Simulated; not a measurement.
# Timings for Mg2O: PBE, RPA@PBE and more

Mg2O has 3 atoms, and is taken here as neutral and with spin multiplicity 1. A run at the RPA@PBE/def2-TZVP level (95 basis functions) took 1.4 s, on 2 threads of an AMD EPYC 7R13 (Zen 3), building on an earlier run. Every run below took under ten seconds.

Neighbour distances: Mg–O 1.81 Å. Single points, run with an electronic-structure code. Settings: no search from other starts. Hardware for each run: 2 threads of an AMD EPYC 7R13 (Zen 3).

| Method | Basis | Energy (hartree) | Correlation energy (hartree) | HOMO–LUMO gap (eV) | Wall time | Notes |
| --- | --- | --- | --- | --- | --- | --- |
| PBE-D4 | def2-TZVP (95 functions) | −475.11124 | – | 0.56 | 0.51 s | started from an earlier run |
| revPBE-D4 | def2-TZVP (95 functions) | −475.32531 | – | 0.55 | 0.50 s | started from an earlier run |
| B97M-V | def2-TZVP (95 functions) | −475.31641 | – | 0.55 | 2.0 s | started from an earlier run |
| r²SCAN-D4 | def2-TZVP (95 functions) | −475.33339 | – | 0.55 | 1.3 s | started from an earlier run |
| HF | 6-31G (35 functions) | −474.00980 | – | 3.40 | 0.15 s |  |
| B3LYP-D4 | def2-TZVP (95 functions) | −475.47339 | – | 1.17 | 0.65 s | started from an earlier run |
| HSE06-D4 | def2-TZVP (95 functions) | −475.11522 | – | 0.70 | 0.70 s | started from an earlier run |
| LC-ωPBE | def2-TZVP (95 functions) | −475.18135 | – | 3.55 | 0.76 s | started from an earlier run |
| MP2 | def2-TZVP (95 functions) | −474.75394 | −0.66659 | – | 0.70 s | 3 frozen orbitals; started from an earlier run |
| RPA@PBE | def2-TZVP (95 functions) | −475.04994 | −0.99221 | – | 1.4 s | 3 frozen orbitals; started from an earlier run |

No ratio to PBE-D4/def2-TZVP is drawn for the higher levels, because of a start from an earlier run.

The RPA@PBE/def2-TZVP run was launched with `dft run in.yaml --threads 2 --pin off --events-out ev --progress --plain --max-ram 22528MiB --backend cpu`.

Each time is the wall time of a single run on a shared host, where other jobs can slow it. The times of the program are those of a development build of December 2026. Results belong to these settings; their convergence is not shown here.
